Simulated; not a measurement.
# CHFSSe: results and run times by method

CHFSSe (SMILES FC(=S)[SeH]) has 5 atoms, and is taken here as neutral and with spin multiplicity 1. A run at the CCSD(T)/def2-TZVP level (153 basis functions) finished in 78 s, on 1 thread of an Arm Neoverse V2. Every run below took under five minutes.

Neighbour distances: C–Se 1.92 Å, C–S 1.61 Å, C–F 1.34 Å, Se–H 1.48 Å. Single points, run with an electronic-structure code. Each run used 1 thread of an Arm Neoverse V2.

| Method | Basis | Energy (hartree) | Correlation energy (hartree) | HOMO–LUMO gap (eV) | Dipole (D) | Wall time | Notes |
| --- | --- | --- | --- | --- | --- | --- | --- |
| PBE0 | def2-TZVPD (189 functions) | −2937.78054 | – | 5.07 | 2.02 | 11 s | also forces |
| CCSD(T) | def2-TZVP (153 functions) | −2936.19507 | −0.90020 | – | – | 78 s | 16 frozen orbitals |

No cost ratio is given, since the runs differ in settings.

Another geometry was used too. Neighbour distances: C–Se 1.89 Å, C–S 1.61 Å, C–F 1.33 Å, Se–H 1.45 Å. Single point, run with an electronic-structure code. Settings: def2-SVP (83 functions); no search from other starts. r²SCAN-D4 took 2.2 s on 1 thread of an Arm Neoverse V2. Result: energy −2937.65297 hartree.

The CCSD(T)/def2-TZVP run was launched with `dft run input.yaml --threads 1 --pin off --max-ram 2610MiB --events-out events.jsonl --progress --plain --runs-dir runs`.

Times are wall-clock times, each measured once on a host shared with other jobs, which makes it rough. The times of the program are those of a development build of December 2026. Unless noted, its times include a search for a lower state from other starts. Results belong to these settings; their convergence is not shown here.
